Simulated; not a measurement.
What r²SCAN and PBE0 cost for GeSiHF

GeSiHF (SMILES [F][GeH]=[Si]) has 4 atoms, and is taken here as neutral and with spin multiplicity 3, which need not be its ground state. A geometry optimisation at the PBE0/def2-TZVP level (122 basis functions) finished in 25 s, on 1 thread of an Intel Xeon 6975P-C (Granite Rapids). Every run below took under a minute.

Neighbour distances: Ge–Si 2.46 Å, Ge–F 1.85 Å, Ge–H 1.72 Å. Single points, computed with an electronic-structure code. Settings: unrestricted. Each run used 2 threads of an Intel Xeon Platinum 8375C (Ice Lake).

Method     Basis                    Energy (hartree)  Wall time  Notes
r²SCAN-D4  def2-SVP (69 functions)  −2466.34786       1.9 s      no search from other starts
HF         STO-3G (33 functions)    −2435.80018       0.73 s

No cost ratio is given, since the runs differ in settings.

Neighbour distances at the start: Ge–Si 2.46 Å, Ge–F 1.85 Å, Ge–H 1.71 Å. Geometry optimisation, computed with an electronic-structure code. Settings: def2-TZVP (122 functions); unrestricted. PBE0 took 25 s on 1 thread of an Intel Xeon 6975P-C (Granite Rapids). Result: energy −2466.45570 hartree, dipole 1.58 D.

The PBE0/def2-TZVP run was launched with:
    dft run in.yaml --threads 1 --pin off --events-out ev --progress --plain --max-ram 2176MiB

Each time is the wall time of a single run on a host shared with other jobs, which makes it rough. The program was a development build of December 2026, and later builds may differ in speed. Unless noted, its times include a search for a lower state from other starts. Results belong to these settings; their convergence is not shown here.
